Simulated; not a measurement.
In4O6 at 3 levels of theory: results, times and hardware

In4O6 has 10 atoms, and is taken here as neutral and with spin multiplicity 3, which need not be its ground state. A run at the PBE0-D4/def2-TZVP level (386 basis functions) took 31 s, on 4 threads of an AMD EPYC 9R45 (Zen 5).

Neighbour distances: In–In 3.39 to 3.55 Å, In–O 2.02 to 2.57 Å, O–O 1.47 to 1.48 Å. Single points, computed with an electronic-structure code. Settings: def2-TZVP (386 functions); unrestricted; no search from other starts; core potential. Each run used 4 threads of an AMD EPYC 9R45 (Zen 5).

Method     Energy (hartree)  Wall time  Notes
PBE-D4     −1211.57476       6.5 s      started from an earlier run
r²SCAN-D4  −1212.04955       14 s       started from an earlier run
PBE0-D4    −1211.46965       31 s

No ratio to PBE-D4 is drawn for r²SCAN-D4 or PBE0-D4, because of different settings or a start from an earlier run.

The PBE0-D4 run was launched with:
    dft run in.yaml --threads 4 --pin off --events-out ev --progress --plain --max-ram 6963MiB

Times are wall-clock times, each measured once on a shared host, where other jobs can slow it. The times of the program are those of a development build of December 2026. Results belong to these settings; their convergence is not shown here.
